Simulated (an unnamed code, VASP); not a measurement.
Tl2PbCl4 at 2 levels of theory: results, times and hardware

The system is a crystal of composition Tl2PbCl4. A relaxation of cell and atoms at the r²SCAN+rVV10 level (7 atoms, 6×6×6 k mesh) needed 80 s in the unnamed code, on 4 threads of an Arm Neoverse V2.

Starting cell: 7 atoms, space group I4/mmm, edges of 8.671 Å, angles of 142.4°, 142.4° and 54.3°, 34.50 Å³ per atom. Relaxation of cell and atoms, computed with the unnamed code. Further output: fields on a grid. Settings: plane waves to 500 eV with PAW; a 6×6×6 k mesh; no spin polarisation. r²SCAN+rVV10 took 80 s on 4 threads of an Arm Neoverse V2. Result: relaxed volume 34.76 Å³/atom, gap 2.59 eV.

The cell is the same as at the start above. Single point with forces and stress, computed with VASP 6.6.1. Settings: plane waves to 520 eV with PAW (Cl, Pb_d, Tl_d); a 6×6×6 k mesh; no spin polarisation. PBEsol with 1 MPI rank on an AMD EPYC (Zen 5). Result: gap 2.14 eV, pressure 0.0 GPa, largest force 0.007 eV/Å.

The r²SCAN+rVV10 run was launched with:
    dft run input.yaml --threads 4 --pin off --max-ram 4608MiB --backend cpu --events-out ev --progress --plain --runs-dir out

Times are wall-clock times, each measured once on a host shared with other jobs, which makes it rough. The unnamed code was a development build of December 2026, and later builds may differ in speed. Gaps are read on the k mesh, which can miss the band edges. Results belong to these settings; their convergence is not shown here.
